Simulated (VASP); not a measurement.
# Lu3TlC at 3 levels of theory: results, times and hardware

The system is a crystal of composition Lu3TlC. A run at the r²SCAN level (5 atoms, 4×4×4 shifted k mesh) took 10 min in VASP, with 1 MPI rank on an Intel Xeon Platinum 8259CL (Cascade Lake).

Cell: 5 atoms, space group Pm-3m, edges of 4.660 Å, angles of 90°, 20.24 Å³ per atom. Single points with fields on a grid, run with VASP 6.6.1. Settings: plane waves to 600 eV with PAW (C, Lu, Tl_d); a 5×5×5 k mesh; no spin polarisation.

| Method | Gap (eV) | Pressure (GPa) | Wall time | Hardware |
| --- | --- | --- | --- | --- |
| LDA | none | 0.8 | 60 s | 1 MPI rank, AMD EPYC (Zen 5) |
| PBEsol | none | 3.9 | 75 s | 1 MPI rank, Intel Xeon Platinum 8375C (Ice Lake) |

No cost ratio is given, since the runs differ in hardware and settings.

Another cell: 5 atoms, space group P1, edges of 4.746 Å, angles of 90°, 21.38 Å³ per atom. Single point with forces and stress, computed with VASP 6.6.1. Settings: plane waves to 520 eV with PAW (C, Lu, Tl_d); a 4×4×4 shifted k mesh; no spin polarisation. r²SCAN took 10 min with 1 MPI rank on an Intel Xeon Platinum 8259CL (Cascade Lake). Result: gap 0.68 eV, pressure 1.4 GPa, largest force 1.216 eV/Å.

The forces show that the atoms are well away from equilibrium. The time of r²SCAN includes a first step with PBE, which took 2.3 min.

Each step of the r²SCAN run was launched with `mpirun -np 1 vasp_std > vasp.out`.

Each time is the wall time of a single run on a shared host, where other jobs can slow it. Gaps are read on the k mesh, which can miss the band edges. The results hold for the settings shown, and need not be converged.
